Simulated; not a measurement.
# Nb4C3 at 2 levels of theory: results, times and hardware

The system is a crystal of composition Nb4C3. A relaxation of cell and atoms at the r²SCAN level (7 atoms, 15×15×15 k mesh) finished in 11 min, on 2 threads of an Intel Xeon Platinum 8259CL (Cascade Lake).

Starting cell: 7 atoms, space group R-3m, edges of 10.432 Å, angles of 17.4°, 12.70 Å³ per atom. Relaxations of cell and atoms, computed with an electronic-structure code. Settings: no spin polarisation.

| Method | Basis | k mesh | Relaxed volume (Å³/atom) | Gap (eV) | Wall time | Hardware | Notes |
| --- | --- | --- | --- | --- | --- | --- | --- |
| PBE | PAW, 420 eV | 12×12×12 | 12.55 | none | 4.0 min | 1 thread, Intel Xeon Platinum 8259CL (Cascade Lake) |  |
| r²SCAN | PAW, 500 eV | 15×15×15 | 12.51 | none | 11 min | 2 threads, Intel Xeon Platinum 8259CL (Cascade Lake) | also fields on a grid |

No cost ratio is given, since the runs differ in hardware and settings.

The r²SCAN run was launched with `dft run input.yaml --threads 2 --pin off --max-ram 5120MiB --backend cpu --events-out ev --progress --plain --runs-dir out`.

Times are wall-clock times, each measured once on a host shared with other jobs, which makes it rough. The times of the program are those of a development build of December 2026. The results hold for the settings shown, and need not be converged.
